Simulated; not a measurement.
# Timings for BSiSbH4: HF and r²SCAN

BSiSbH4 (SMILES B[Si][SbH2]) has 7 atoms, and is taken here as neutral and with spin multiplicity 1. A run at the r²SCAN-D4/def2-SVP level (78 basis functions) took 1.9 s, on 1 thread of an Arm Neoverse V2. Every run below took under ten seconds.

Neighbour distances: Si–Sb 2.59 Å, B–Si 1.91 Å, Sb–H 1.71 Å, B–H 1.18 Å. Single points, computed with an electronic-structure code. Each one ran with 1 thread of an Arm Neoverse V2.
- r²SCAN-D4 (def2-SVP, 78 functions; no search from other starts; core potential): 1.9 s; energy −556.82995 hartree
- HF (STO-3G, 45 functions): 0.38 s; energy −6563.58212 hartree

No cost ratio is given, since the runs differ in settings.

The r²SCAN-D4/def2-SVP run was launched with `dft run input.yaml --threads 1 --pin off --max-ram 2610MiB --events-out events.jsonl --progress --plain --runs-dir runs`.

Times are wall-clock times, each measured once on a shared host, where other jobs can slow it. The program was a development build of December 2026, and later builds may differ in speed. Unless noted, its times include a search for a lower state from other starts. Results belong to these settings; their convergence is not shown here.
